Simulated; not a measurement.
# CH4KN at 2 levels of theory: results, times and hardware

CH4KN (SMILES C=[NH+][KH-]) has 7 atoms, and is taken here as neutral and with spin multiplicity 1. A run at the r²SCAN-D4/def2-SVP level (72 basis functions) finished in 2.4 s, on 1 thread of an Arm Neoverse V1. Every run below took under ten seconds.

Neighbour distances include: K–N 2.79 Å, C–N 1.25 Å, K–H 1.81 Å, N–H 1.02 Å. Single points, computed with an electronic-structure code. Each one ran with 1 thread of an Arm Neoverse V1.
- r²SCAN-D4 (def2-SVP, 72 functions; no search from other starts): 2.4 s; energy −694.84102 hartree
- HF (STO-3G, 27 functions): 0.14 s; energy −686.40203 hartree

No ratio is drawn from the two times, since the runs differ in settings.

The r²SCAN-D4/def2-SVP run was launched with `dft run input.yaml --threads 1 --pin off --max-ram 2610MiB --events-out events.jsonl --progress --plain --runs-dir runs`.

Each time is the wall time of a single run on a shared host, where other jobs can slow it. The program was a development build of December 2026, and later builds may differ in speed. Unless noted, its times include a search for a lower state from other starts. Results belong to these settings; their convergence is not shown here.
